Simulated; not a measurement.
What LDA and CCSD(T) cost for C9H18O2

C9H18O2 (SMILES CCCCC(=O)OCC(C)C) has 29 atoms, and is taken here as neutral and with spin multiplicity 1. A run at the CCSD(T)/def2-TZVPP level (593 basis functions) needed 3.8 min, on one NVIDIA H100 GPU and 4 threads of an AMD EPYC 7R13 (Zen 3).

Neighbour distances: C–O 1.20 to 1.43 Å, C–C 1.50 to 1.52 Å, C–H 1.09 to 1.10 Å. Single points, computed with an electronic-structure code. Each run used one NVIDIA H100 GPU and 4 threads of an AMD EPYC 7R13 (Zen 3).

Method     Basis                        Energy (hartree)  Correlation energy (hartree)  HOMO–LUMO gap (eV)  Dipole (D)  Wall time  Notes
LDA        def2-TZVPP (593 functions)   −500.06154        –                             5.31                –           3.0 s
BLYP-D4    def2-TZVPP (593 functions)   −504.28611        –                             5.39                –           1.9 s
B97M-V     def2-TZVPP (593 functions)   −504.44016        –                             6.21                –           3.1 s
r²SCAN-D4  def2-TZVPP (593 functions)   −504.18267        –                             5.97                2.22        2.9 s      also forces
HSE06-D4   def2-TZVPP (593 functions)   −503.86313        –                             7.36                –           4.6 s
LC-ωPBE    def2-TZVPP (593 functions)   −504.16506        –                             13.34               –           4.6 s
PBE0-D4    def2-TZVPP (593 functions)   −503.89361        –                             8.16                –           2.3 s
PBE-QIDH   def2-TZVPP (593 functions)   −503.80791        –                             –                   –           3.7 s      11 frozen orbitals
MP2        def2-QZVPP (1167 functions)  −503.41589        −2.14913                      –                   –           15 s       11 frozen orbitals
RPA@PBE    def2-TZVPP (593 functions)   −504.42170        −3.29307                      –                   –           6.0 s      11 frozen orbitals
CCSD(T)    def2-TZVPP (593 functions)   −503.43304        −2.18925                      –                   –           3.8 min    11 frozen orbitals

No ratio to LDA/def2-TZVPP is drawn for the higher levels, because of different settings or a GPU on a shared host.

The CCSD(T)/def2-TZVPP run was launched with:
    dft run in.yaml --threads 4 --pin off --events-out ev --progress --plain --max-ram 41984MiB --backend cuda --devices 0, --max-vram 37GiB

Each time is the wall time of a single run on a host shared with other jobs, which makes it rough. Other jobs may have used the GPU too. The program was a development build of December 2026, and later builds may differ in speed. Unless noted, its times include a search for a lower state from other starts. The results hold for the settings shown, and need not be converged.
